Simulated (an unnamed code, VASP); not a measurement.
# NbSi: results and run times by method

The system is a crystal of composition NbSi. A relaxation of cell and atoms at the B3LYP level (2 atoms, 4×4×4 k mesh) finished in 18 s in the unnamed code, on one NVIDIA H100 GPU and 2 threads of an AMD EPYC 7R13 (Zen 3).

Starting cell: 2 atoms, space group Pm-3m, edges of 3.156 Å, angles of 90°, 15.72 Å³ per atom. Relaxations of cell and atoms, run with the unnamed code. Settings: no spin polarisation.

| Method | Basis | k mesh | Relaxed volume (Å³/atom) | Gap (eV) | Wall time | Hardware | Notes |
| --- | --- | --- | --- | --- | --- | --- | --- |
| PBE | PAW, 420 eV | 18×18×18 | 15.72 | none | 23 s | 1 thread, Arm Neoverse V1 | also fields on a grid |
| r²SCAN | PAW, 500 eV | 8×8×8 | 15.55 | none | 9.2 s | 2 threads, Arm Neoverse N1 |  |
| HF | PAW, 420 eV | 4×4×4 | 16.38 | none | 37 s | 1 × NVIDIA H100 + 2 threads, AMD EPYC 7R13 (Zen 3) |  |
| B3LYP | PAW, 420 eV | 4×4×4 | 16.23 | none | 18 s | 1 × NVIDIA H100 + 2 threads, AMD EPYC 7R13 (Zen 3) |  |
| PBE0 | PAW, 420 eV | 4×4×4 | 15.61 | none | 30 s | 1 × NVIDIA H100 + 2 threads, AMD EPYC 7R13 (Zen 3) |  |
| PBEsol0 | PAW, 420 eV | 4×4×4 | 15.35 | none | 21 s | 1 × NVIDIA H100 + 2 threads, AMD EPYC 7R13 (Zen 3) |  |

No ratio to PBE is drawn for the higher levels, since the runs differ in hardware and settings.

The cell is the same as at the start above. Single points, computed with VASP 6.6.1. Settings: plane waves to 520 eV with PAW (Nb_sv, Si); no spin polarisation.

| Method | k mesh | Gap (eV) | Pressure (GPa) | Notes |
| --- | --- | --- | --- | --- |
| PBE | 5×5×5 | none | −1.0 |  |
| r²SCAN | 8×8×8 | none | −2.2 |  |
| HF | 4×4×4 | none | 6.0 |  |
| r²SCAN50 | 4×4×4 | none | −6.3 | also fields on a grid |

Each step of the r²SCAN50 run was launched with `mpirun -np 1 vasp_std > vasp.out`.

Times are wall-clock times, each measured once on a host shared with other jobs, which makes it rough. Other jobs may have used the GPU too. The times of the unnamed code are those of a development build of December 2026. The 4×4×4 mesh is coarse, and a denser one would cost more. Results belong to these settings; their convergence is not shown here.
